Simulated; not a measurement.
# What PBE and PBE0 cost for Zn7O7

Zn7O7 has 14 atoms, and is taken here as neutral and with spin multiplicity 1. A run at the PBE0-D4/def2-SVP level (315 basis functions) took 52 s, on 4 threads of an Arm Neoverse V2, building on an earlier run. Every run below took under a minute.

Neighbour distances: Zn–Zn 2.62 to 3.01 Å, Zn–O 1.80 to 2.19 Å. Single points, run with an electronic-structure code. Settings: no search from other starts. Each one ran with 4 threads of an Arm Neoverse V2.
- PBE-D4 (def2-SVP, 315 functions; started from an earlier run): 16 s; energy −12977.89837 hartree
- r²SCAN-D4 (def2-SVP, 315 functions; started from an earlier run): 37 s; energy −12979.99887 hartree, HOMO–LUMO gap 0.02 eV
- HF (6-31G, 252 functions): 18 s; energy −12966.43965 hartree, HOMO–LUMO gap 4.13 eV
- B3LYP-D4 (6-31G, 252 functions): 45 s; energy −12980.52059 hartree, HOMO–LUMO gap 0.78 eV
- PBE0-D4 (def2-SVP, 315 functions; started from an earlier run; also forces): 52 s; energy −12977.99883 hartree, HOMO–LUMO gap 0.94 eV, dipole 12.66 D

On like hardware and at like settings, B3LYP-D4/6-31G took about 2.5 times as long as HF/6-31G. No ratio to HF/6-31G is drawn for PBE0-D4/def2-SVP, since the runs differ in settings.

The PBE0-D4/def2-SVP run was launched with `dft run in.yaml --threads 4 --pin off --events-out ev --progress --plain --max-ram 6963MiB`.

Each time is the wall time of a single run on a shared host, where other jobs can slow it. The times of the program are those of a development build of December 2026. Results belong to these settings; their convergence is not shown here.
